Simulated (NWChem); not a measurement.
# How long does TPSS take for OsO4?

OsO4 (SMILES [O]=[Os-](=[O])(=[O])=[O]) has 5 atoms, and is taken here with a charge of −1 and with spin multiplicity 2. A run at the TPSS/def2-SVP level (88 basis functions) finished in 1.8 min in NWChem, on 1 thread of an AMD EPYC 9R45 (Zen 5). Every run below took under five minutes.

Neighbour distances: Os–O 1.69 Å. Single points with forces, run with NWChem 7.3.0. Settings: unrestricted; core potential. Each run used 1 thread of an AMD EPYC 9R45 (Zen 5).

| Method | Basis | Energy (hartree) | Wall time |
| --- | --- | --- | --- |
| BP86 | def2-SVPD (127 functions) | −391.63835 | 50 s |
| TPSS | def2-SVP (88 functions) | −391.48611 | 1.8 min |

No ratio is drawn from the two times, since the runs differ in settings. The highest filled level lies above zero in at least one run, where the extra charge is then held only by the finite basis.

The TPSS/def2-SVP run was launched with `nwchem work.nw > work.out`.

Times are wall-clock times, each measured once on a shared host, where other jobs can slow it. The results hold for the settings shown, and need not be converged.
